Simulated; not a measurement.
# CH3SZn at 6 levels of theory: results, times and hardware

CH3SZn (SMILES S[CH+][ZnH]) has 6 atoms, and is taken here with a charge of +1 and with spin multiplicity 1. A run at the CCSD(T)/def2-TZVPP level (179 basis functions) took 20 s, on 2 threads of an Intel Xeon 6975P-C (Granite Rapids). Every run below took under a minute.

Neighbour distances include: Zn–C 2.02 Å, C–S 1.61 Å, Zn–H 1.51 Å, S–H 1.36 Å. Single points, run with an electronic-structure code. Settings: def2-TZVPP (179 functions). Hardware for each run: 2 threads of an Intel Xeon 6975P-C (Granite Rapids).

| Method | Energy (hartree) | Correlation energy (hartree) | HOMO–LUMO gap (eV) | Wall time | Notes |
| --- | --- | --- | --- | --- | --- |
| PBE-D4 | −2216.70655 | – | – | 1.8 s |  |
| r²SCAN-D4 | −2217.12751 | – | – | 3.5 s |  |
| B3LYP-D4 | −2217.27270 | – | – | 2.3 s |  |
| PBE0-D4 | −2216.75758 | – | 4.38 | 2.7 s |  |
| ωB97M-V | −2217.05306 | – | – | 6.5 s |  |
| CCSD(T) | −2215.51213 | −0.84217 | – | 20 s | 15 frozen orbitals |

With matching settings and hardware, r²SCAN-D4 took about 2.0 times as long as PBE-D4, ωB97M-V about 3.7 times and CCSD(T) about 11 times.

The CCSD(T) run was launched with `dft run in.yaml --threads 2 --pin off --events-out ev --progress --plain --max-ram 4352MiB`.

Each time is the wall time of a single run on a shared host, where other jobs can slow it. The times of the program are those of a development build of December 2026. Unless noted, its times include a search for a lower state from other starts. The results hold for the settings shown, and need not be converged.
